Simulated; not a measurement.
# Timings for C6H5ClSi: HF and r²SCAN

C6H5ClSi (SMILES C#CC1=C(Cl)C=C[SiH2]1) has 13 atoms, and is taken here as neutral and with spin multiplicity 1. A run at the r²SCAN-D4/def2-SVP level (145 basis functions) finished in 4.2 s, on 2 threads of an Arm Neoverse V2. Every run below took under ten seconds.

Neighbour distances include: C–Cl 1.73 Å, Si–C 1.88 to 1.90 Å, C–C 1.20 to 1.45 Å, Si–H 1.46 Å. Single points, run with an electronic-structure code. Each run used 2 threads of an Arm Neoverse V2.

| Method | Basis | Energy (hartree) | HOMO–LUMO gap (eV) | Wall time | Notes |
| --- | --- | --- | --- | --- | --- |
| r²SCAN-D4 | def2-SVP (145 functions) | −980.63850 | 2.80 | 4.2 s | no search from other starts |
| HF | STO-3G (53 functions) | −967.39712 | – | 0.36 s |  |

No cost ratio is given, since the runs differ in settings.

The r²SCAN-D4/def2-SVP run was launched with `dft run input.yaml --threads 2 --pin off --max-ram 5220MiB --events-out events.jsonl --progress --plain --runs-dir runs`.

Times are wall-clock times, each measured once on a shared host, where other jobs can slow it. The times of the program are those of a development build of December 2026. Unless noted, its times include a search for a lower state from other starts. Results belong to these settings; their convergence is not shown here.
